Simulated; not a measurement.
# C5H7F3O5Ti at 11 levels of theory: results, times and hardware

C5H7F3O5Ti (SMILES CC1=CC(C(F)(F)F)=[O+][Ti-]([OH])([OH])([OH])[O]1) has 21 atoms, and is taken here as neutral and with spin multiplicity 1. A run at the CCSD(T)/def2-TZVPP level (565 basis functions) took 1.9 min, on one NVIDIA H100 GPU and 11 threads of an AMD EPYC 7R13 (Zen 3). Every run below took under five minutes.

Neighbour distances include: Ti–O 1.81 to 2.05 Å, C–F 1.33 Å, C–O 1.25 to 1.26 Å, C–C 1.37 to 1.53 Å. Single points, run with an electronic-structure code. Hardware for each run: one NVIDIA H100 GPU and 11 threads of an AMD EPYC 7R13 (Zen 3).

| Method | Basis | Energy (hartree) | Correlation energy (hartree) | HOMO–LUMO gap (eV) | Dipole (D) | Wall time | Notes |
| --- | --- | --- | --- | --- | --- | --- | --- |
| LDA | def2-TZVPP (565 functions) | −1712.17771 | – | 3.26 | – | 2.4 s |  |
| BLYP-D4 | def2-TZVPP (565 functions) | −1720.43496 | – | 3.29 | – | 2.3 s |  |
| B97M-V | def2-TZVPP (565 functions) | −1720.07842 | – | 3.74 | – | 3.4 s |  |
| r²SCAN-D4 | def2-TZVPP (565 functions) | −1720.08198 | – | 3.65 | 1.67 | 3.0 s | also forces |
| HSE06-D4 | def2-TZVPP (565 functions) | −1719.34679 | – | 4.52 | – | 2.9 s |  |
| PBE0-D4 | def2-TZVPP (565 functions) | −1719.39486 | – | 5.30 | – | 2.5 s |  |
| ωB97X-V | def2-TZVPP (565 functions) | −1720.08096 | – | 9.65 | – | 3.4 s |  |
| B2PLYP | def2-TZVPP (565 functions) | −1719.77059 | – | – | – | 4.0 s | 18 frozen orbitals |
| MP2 | def2-QZVPP (1044 functions) | −1718.51843 | −3.40696 | – | – | 7.0 s | 18 frozen orbitals |
| RPA@PBE | def2-TZVPP (565 functions) | −1719.63281 | −4.81481 | – | – | 7.5 s | 18 frozen orbitals |
| CCSD(T) | def2-TZVPP (565 functions) | −1718.36554 | −3.30689 | – | – | 1.9 min | 18 frozen orbitals |

No ratio to LDA/def2-TZVPP is drawn for the higher levels, because of different settings or a GPU on a shared host.

The CCSD(T)/def2-TZVPP run was launched with `dft run in.yaml --threads 11 --pin off --events-out ev --progress --plain --max-ram 110592MiB --backend cuda --devices 0, --max-vram 75GiB`.

Times are wall-clock times, each measured once on a host shared with other jobs, which makes it rough. The times of the program are those of a development build of December 2026. Unless noted, its times include a search for a lower state from other starts. Results belong to these settings; their convergence is not shown here.
